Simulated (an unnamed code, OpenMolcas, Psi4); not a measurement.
How long does CCSD(T) take for Sb2H4?

Sb2H4 has 6 atoms, and is taken here as neutral and with spin multiplicity 1. A run at the CCSD(T)/def2-TZVPP level (156 basis functions) took 32 s in the unnamed code, on 4 threads of an Arm Neoverse V2, building on an earlier run.

Neighbour distances: Sb–Sb 2.87 Å, Sb–H 1.72 Å. Single points, run with the unnamed code. Settings: no search from other starts; core potential; started from an earlier run. Each one ran with 4 threads of an Arm Neoverse V2.

Method        Basis                       Energy (hartree)  Correlation energy (hartree)  HOMO–LUMO gap (eV)  Wall time  Notes
PBE-D4        def2-TZVP (124 functions)   −482.89166        –                             3.84                0.75 s
B97M-V        def2-TZVP (124 functions)   −482.90027        –                             4.15                3.5 s
r²SCAN-D4     def2-TZVP (124 functions)   −483.08931        –                             4.21                1.8 s
B3LYP-D4      def2-TZVP (124 functions)   −483.08365        –                             4.98                1.2 s
CAM-B3LYP-D4  def2-TZVP (124 functions)   −482.88034        –                             7.27                1.5 s
HSE06-D4      def2-TZVP (124 functions)   −482.91154        –                             4.63                1.3 s
B2PLYP        def2-TZVP (124 functions)   −482.47160        –                             –                   2.1 s      8 frozen orbitals
MP2           def2-TZVP (124 functions)   −481.53885        −0.70054                      –                   0.85 s     8 frozen orbitals
RPA@PBE       def2-TZVP (124 functions)   −481.81314        −1.01173                      –                   1.9 s      8 frozen orbitals
CCSD(T)       def2-TZVPP (156 functions)  −481.58287        −0.74379                      –                   32 s       8 frozen orbitals

No ratio to PBE-D4/def2-TZVP is drawn for the higher levels, because of different settings or a start from an earlier run.

Another geometry was used too. Neighbour distances: Sb–Sb 2.76 Å, Sb–H 1.70 Å. Single points, run with Psi4 1.11. Settings: def2-SVP (72 functions); core potential.

Method   Energy (hartree)  Correlation energy (hartree)  HOMO–LUMO gap (eV)  Hardware                                               Notes
B3LYP    −483.04935        –                             5.43                1 thread, Intel Xeon 6975P-C (Granite Rapids)          also forces
B2PLYP   −482.30864        –                             –                   1 thread, Intel Xeon 6975P-C (Granite Rapids)          8 frozen orbitals; density fitting for correlation
MP3      −481.09790        −0.28172                      –                   1 thread, Intel Xeon 6975P-C (Granite Rapids)          8 frozen orbitals
CCSD(T)  −481.11477        −0.29859                      –                   1 thread, Intel Xeon Platinum 8488C (Sapphire Rapids)  8 frozen orbitals

No ratio to B3LYP is drawn for B2PLYP, MP3 or CCSD(T), since the runs differ in hardware or settings.

The geometry is the same as just above. Single points, computed with OpenMolcas 26.06. Each run used 1 thread of an Arm Neoverse V1.

Method   Basis                      Energy (hartree)  Correlation energy (hartree)  HOMO–LUMO gap (eV)  Notes
TPSS     def2-TZVP (124 functions)  −482.72337        –                             4.31                core potential; also forces
HF       def2-SVP (72 functions)    −480.81618        –                             10.47               core potential; also forces
PBE0     def2-SVP (72 functions)    −482.89108        –                             5.80                core potential; also forces
MP2      def2-SVP (72 functions)    −481.06616        −0.24997                      –                   8 frozen orbitals; core potential
CCSD(T)  3-21G (70 functions)       −12573.74134      −0.14021                      –                   36 frozen orbitals

The CCSD(T)/def2-TZVPP run was launched with:
    dft run in.yaml --threads 4 --pin off --events-out ev --progress --plain --max-ram 3916MiB

Times are wall-clock times, each measured once on a shared host, where other jobs can slow it. The times of the unnamed code are those of a development build of December 2026. Results belong to these settings; their convergence is not shown here.
